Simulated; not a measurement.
# AsSe2: results and run times by method

AsSe2 has 3 atoms, and is taken here with a charge of +1 and with spin multiplicity 3, which need not be its ground state. A run at the PBE0-D4/def2-TZVP level (144 basis functions) took 3.4 s, on 4 threads of an Arm Neoverse V1. Every run below took under ten seconds.

Neighbour distances: Se–Se 2.38 Å, As–Se 2.34 Å. Single points, run with an electronic-structure code. Settings: def2-TZVP (144 functions); unrestricted; no search from other starts. Each run used 4 threads of an Arm Neoverse V1.

| Method | Energy (hartree) | Wall time | Notes |
| --- | --- | --- | --- |
| PBE-D4 | −7037.67845 | 1.9 s | started from an earlier run |
| r²SCAN-D4 | −7038.68602 | 4.7 s | started from an earlier run |
| PBE0-D4 | −7037.88217 | 3.4 s |  |

No ratio to PBE-D4 is drawn for r²SCAN-D4 or PBE0-D4, because of different settings or a start from an earlier run.

The PBE0-D4 run was launched with `dft run in.yaml --threads 4 --pin off --events-out ev --progress --plain --max-ram 3916MiB`.

Times are wall-clock times, each measured once on a host shared with other jobs, which makes it rough. The times of the program are those of a development build of December 2026. Results belong to these settings; their convergence is not shown here.
